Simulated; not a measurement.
# AlBH3OF: results and run times by method

AlBH3OF has 7 atoms, and is taken here with a charge of +1 and with spin multiplicity 2. A run at the CCSD(T)/def2-TZVPP level (177 basis functions) needed 2.8 min, on 2 threads of an Arm Neoverse V1.

Neighbour distances include: Al–F 1.66 Å, Al–B 2.15 Å, B–O 1.36 Å, Al–H 1.59 Å. Single points, computed with an electronic-structure code. Settings: unrestricted. Hardware for each run: 2 threads of an Arm Neoverse V1.

| Method | Basis | Energy (hartree) | Correlation energy (hartree) | Wall time | Notes |
| --- | --- | --- | --- | --- | --- |
| PBE-D4 | def2-TZVPP (177 functions) | −443.64082 | – | 3.7 s |  |
| r²SCAN-D4 | def2-TZVPP (177 functions) | −443.86846 | – | 7.0 s |  |
| B3LYP-D4 | def2-TZVPP (177 functions) | −444.02355 | – | 4.3 s |  |
| PBE0-D4 | def2-TZVPP (177 functions) | −443.65879 | – | 4.4 s |  |
| ωB97M-V | def2-TZVPP (177 functions) | −443.90172 | – | 15 s |  |
| B2PLYP | def2-TZVPP (177 functions) | −443.74366 | – | 9.0 s | 8 frozen orbitals |
| MP2 | def2-QZVPP (331 functions) | −443.22303 | −0.69437 | 29 s | 8 frozen orbitals |
| CCSD(T) | def2-TZVPP (177 functions) | −443.19679 | −0.68562 | 2.8 min | 8 frozen orbitals |

No ratio to PBE-D4/def2-TZVPP is drawn for the higher levels, because of different settings or searches for a lower state.

The CCSD(T)/def2-TZVPP run was launched with `dft run in.yaml --threads 2 --pin off --events-out ev --progress --plain --max-ram 4352MiB`.

Times are wall-clock times, each measured once on a host shared with other jobs, which makes it rough. The times of the program are those of a development build of December 2026. Unless noted, its times include a search for a lower state from other starts. Results belong to these settings; their convergence is not shown here.
